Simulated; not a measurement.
# The cost of calculations on AlSnSiNH2

AlSnSiNH2 has 6 atoms, and is taken here as neutral and with spin multiplicity 3, which need not be its ground state. A run at the PBE0/def2-TZVPD level (197 basis functions) took 63 s, on 1 thread of an AMD EPYC (Zen 3). Every run below took under five minutes.

Neighbour distances include: Sn–Si 2.57 Å, Al–Sn 3.13 Å, Sn–N 2.18 Å, Si–N 1.74 Å. Single point, computed with an electronic-structure code. Settings: def2-TZVPD (197 functions); unrestricted; core potential. PBE0 took 63 s on 1 thread of an AMD EPYC (Zen 3). Result: energy −801.89686 hartree.

Another geometry was used too. Neighbour distances include: Sn–Si 2.58 Å, Al–Sn 3.04 Å, Sn–N 2.20 Å, Si–N 1.74 Å. Single point, run with an electronic-structure code. Settings: def2-SVP (86 functions); unrestricted; no search from other starts; core potential. r²SCAN-D4 took 19 s on 1 thread of an AMD EPYC (Zen 3). Result: energy −801.92561 hartree.

The PBE0/def2-TZVPD run was launched with `dft run input.yaml --threads 1 --pin off --max-ram 2610MiB --events-out events.jsonl --progress --plain --runs-dir runs`.

Times are wall-clock times, each measured once on a shared host, where other jobs can slow it. The times of the program are those of a development build of December 2026. Unless noted, its times include a search for a lower state from other starts. The results hold for the settings shown, and need not be converged.
